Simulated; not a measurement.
What PBEsol and r²SCAN cost for Sr8Zr7TiO24

The system is a supercell of composition Sr8Zr7TiO24. A run at the r²SCAN level (40 atoms, 1×1×1 shifted k mesh) needed 16 s, on 8 threads of an Intel Xeon 6975P-C (Granite Rapids). Every run below took under five minutes.

Starting cell: 40 atoms, edges of 8.260 Å, angles of 90°, 14.09 Å³ per atom. Relaxation of the atoms, computed with an electronic-structure code. Further output: populations. Settings: plane waves to 420 eV with PAW; a 1×1×1 shifted k mesh; no spin polarisation; symmetry off. PBEsol took 68 s on 8 threads of an Intel Xeon 6975P-C (Granite Rapids). Result: gap 3.06 eV.

Cell: 40 atoms, edges of 8.260 Å, angles of 90°, 14.09 Å³ per atom. Its atoms' positions may differ from those above. Single point with forces, populations and analysis of states, computed with an electronic-structure code. Settings: plane waves to 500 eV with PAW; a 1×1×1 shifted k mesh; no spin polarisation; symmetry off. r²SCAN took 16 s on 8 threads of an Intel Xeon 6975P-C (Granite Rapids). Result: gap 3.40 eV, largest force 0.138 eV/Å.

The r²SCAN run was launched with:
    dft run in.yaml --threads 8 --pin off --max-ram 13300MiB --runs-dir r --events-out ev --progress --plain

Times are wall-clock times, each measured once on a shared host, where other jobs can slow it. The program was a development build of December 2026, and later builds may differ in speed. Gaps lie between the cell's highest filled and lowest empty level on the k mesh. The 1×1×1 mesh is coarse, and a denser one would cost more. The results hold for the settings shown, and need not be converged.
